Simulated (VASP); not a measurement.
# Mg2Si3N at 2 levels of theory: results, times and hardware

The system is a periodic cell of composition Mg2Si3N. A run at the r²SCAN level (6 atoms, 8×6×6 k mesh) took 22 min in VASP, with 1 MPI rank on an Intel Xeon.

Cell: 6 atoms, space group P1, edges of 4.647, 5.128 and 5.217 Å, angles of 90.8°, 106.5° and 107.9°, 18.79 Å³ per atom. Single points with forces and stress, run with VASP 6.6.1. Settings: an 8×6×6 k mesh; no spin polarisation.
- PBE (plane waves to 600 eV with PAW (Mg, N, Si)): 7.5 min with 1 MPI rank on an AMD EPYC (Zen 4); no gap, pressure −0.1 GPa, largest force 0.012 eV/Å
- r²SCAN (plane waves to 660 eV with PAW (Mg, N, Si)): 22 min with 1 MPI rank on an Intel Xeon; no gap, pressure −1.7 GPa, largest force 0.223 eV/Å

No ratio is drawn from the two times, since the runs differ in hardware and settings. The time of r²SCAN includes a first step with PBE, which took 5.9 min.

Each step of the r²SCAN run was launched with `mpirun -np 1 vasp_std > vasp.out`.

Each time is the wall time of a single run on a host shared with other jobs, which makes it rough. Results belong to these settings; their convergence is not shown here.
